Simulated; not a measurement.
# The cost of calculations on AuSi53

The system is a supercell of composition AuSi53 with a charge of +1 per cell. A run at the HSE06 level (54 atoms, 1×1×1 shifted k mesh) took 9.5 s, on one NVIDIA H100 GPU and 4 threads of an AMD EPYC 7R13 (Zen 3), building on an earlier run. Every run below took under ten seconds.

Cell: 54 atoms, edges of 11.603 Å, angles of 60°, 20.46 Å³ per atom. Single points with forces, run with an electronic-structure code. Settings: no spin polarisation. Hardware for each run: one NVIDIA H100 GPU and 4 threads of an AMD EPYC 7R13 (Zen 3).

| Method | Basis | k mesh | Gap (eV) | Largest force (eV/Å) | Wall time | Notes |
| --- | --- | --- | --- | --- | --- | --- |
| PBE | PAW (an earlier set), 420 eV | 2×2×2 shifted | 0.18 | 0.035 | 3.6 s | started from an earlier run; also populations and analysis of states |
| r²SCAN | PAW (an earlier set), 500 eV | 2×2×2 shifted | 0.17 | 0.040 | 5.1 s |  |
| HSE06 | PAW (an earlier set), 420 eV | 1×1×1 shifted | – | 1.355 | 9.5 s | started from an earlier run; also populations and analysis of states |

No ratio to PBE is drawn for r²SCAN or HSE06, since the runs differ in settings. At one k point in this cell, the results of HSE06 may be off.

Each time is the wall time of a single run on a shared host, where other jobs can slow it. Other jobs may have used the GPU too. The program was a development build of December 2026, and later builds may differ in speed. Gaps lie between the cell's highest filled and lowest empty level on the k mesh. Results belong to these settings; their convergence is not shown here.
